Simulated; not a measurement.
The cost of calculations on C2H8OSi3

C2H8OSi3 (SMILES C#C[Si](O)([SiH3])[SiH3]) has 14 atoms, and is taken here as neutral and with spin multiplicity 1. A run at the CCSD(T)/def2-SVP level (136 basis functions) finished in 11 s, on 2 threads of an Intel Xeon 6975P-C (Granite Rapids).

Neighbour distances include: Si–Si 2.35 Å, Si–O 1.68 Å, Si–C 1.83 Å, C–C 1.22 Å. Single points, computed with an electronic-structure code. Each one ran with 2 threads of an Intel Xeon 6975P-C (Granite Rapids).

Method   Basis                       Energy (hartree)  Correlation energy (hartree)  Wall time  Notes
MP2      def2-TZVPP (331 functions)  −1023.04771       −0.91235                      13 s       18 frozen orbitals
CCSD(T)  def2-SVP (136 functions)    −1022.46601       −0.82990                      11 s       18 frozen orbitals

No ratio is drawn from the two times, since the runs differ in settings.

Another geometry was used too. Neighbour distances include: Si–Si 2.32 to 2.33 Å, Si–O 1.65 Å, Si–C 1.86 Å, C–C 1.20 Å. Single point, run with an electronic-structure code. Settings: def2-SVP (136 functions); no search from other starts. r²SCAN-D4 took 2.0 s on 2 threads of an Intel Xeon 6975P-C (Granite Rapids). Result: energy −1024.12824 hartree, HOMO–LUMO gap 4.98 eV.

The CCSD(T)/def2-SVP run was launched with:
    dft run input.yaml --threads 2 --pin off --max-ram 5220MiB --events-out events.jsonl --progress --plain --runs-dir runs

Each time is the wall time of a single run on a host shared with other jobs, which makes it rough. The program was a development build of December 2026, and later builds may differ in speed. Unless noted, its times include a search for a lower state from other starts. The results hold for the settings shown, and need not be converged.
